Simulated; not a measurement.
Li9H8 at 6 levels of theory: results, times and hardware

Li9H8 has 17 atoms, and is taken here with a charge of +1 and with spin multiplicity 1. A run at the CCSD(T)/def2-TZVP level (174 basis functions) finished in 58 s, on 4 threads of an Arm Neoverse V1, building on an earlier run.

Neighbour distances: Li–Li 2.38 to 3.01 Å, Li–H 1.72 to 1.93 Å. Single points, run with an electronic-structure code. Settings: def2-TZVP (174 functions); no search from other starts; started from an earlier run. Each run used 4 threads of an Arm Neoverse V1.

Method     Energy (hartree)  Correlation energy (hartree)  HOMO–LUMO gap (eV)  Wall time  Notes
LDA        −71.11518         –                             3.95                1.1 s
PBE-D4     −72.22861         –                             3.99                2.4 s      also forces
r²SCAN-D4  −72.41209         –                             4.82                3.8 s
PBE0-D4    −72.28297         –                             5.63                2.2 s
ωB97X-V    −72.43661         –                             9.28                11 s
CCSD(T)    −72.24813         −0.56551                      –                   58 s       no frozen orbitals

No ratio to PBE-D4 is drawn for the higher levels, since the runs differ in settings.

The CCSD(T) run was launched with:
    dft run in.yaml --threads 4 --pin off --events-out ev --progress --plain --max-ram 3916MiB

Times are wall-clock times, each measured once on a shared host, where other jobs can slow it. The program was a development build of December 2026, and later builds may differ in speed. The results hold for the settings shown, and need not be converged.
